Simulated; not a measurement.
# How long does RPA@PBE take for Ca4H4O6?

Ca4H4O6 has 14 atoms, and is taken here as neutral and with spin multiplicity 1. A run at the RPA@PBE/def2-SVP level (200 basis functions) finished in 11 s, on 4 threads of an Arm Neoverse V2, building on an earlier run.

Neighbour distances: Ca–Ca 3.14 to 4.29 Å, Ca–O 2.02 to 2.38 Å, O–H 0.96 Å. Single points, run with an electronic-structure code. Settings: no search from other starts. Hardware for each run: 4 threads of an Arm Neoverse V2.

| Method | Basis | Energy (hartree) | Correlation energy (hartree) | HOMO–LUMO gap (eV) | Wall time | Notes |
| --- | --- | --- | --- | --- | --- | --- |
| PBE-D4 | def2-SVP (200 functions) | −3162.68399 | – | 1.60 | 5.0 s | started from an earlier run |
| r²SCAN-D4 | def2-TZVP (354 functions) | −3164.54970 | – | 2.35 | 17 s | started from an earlier run |
| HF | 6-31G (170 functions) | −3158.84506 | – | 7.21 | 3.7 s |  |
| B3LYP-D4 | 6-31G (170 functions) | −3164.56419 | – | 2.67 | 8.5 s |  |
| PBE0-D4 | def2-SVP (200 functions) | −3162.84068 | – | 3.28 | 7.5 s | started from an earlier run |
| B2PLYP | def2-TZVP (354 functions) | −3164.00497 | – | – | 32 s | 26 frozen orbitals; started from an earlier run |
| MP2 | def2-SVP (200 functions) | −3160.09874 | −1.70561 | – | 6.0 s | 26 frozen orbitals; started from an earlier run |
| RPA@PBE | def2-SVP (200 functions) | −3160.78455 | −2.53268 | – | 11 s | 26 frozen orbitals; started from an earlier run |

At the same numerical settings on the same kind of machine, B3LYP-D4/6-31G took about 2.3 times as long as HF/6-31G. No ratio to HF/6-31G is drawn for the other higher levels, since the runs differ in settings.

The RPA@PBE/def2-SVP run was launched with `dft run in.yaml --threads 4 --pin off --events-out ev --progress --plain --max-ram 4787MiB`.

Each time is the wall time of a single run on a host shared with other jobs, which makes it rough. The program was a development build of December 2026, and later builds may differ in speed. The results hold for the settings shown, and need not be converged.
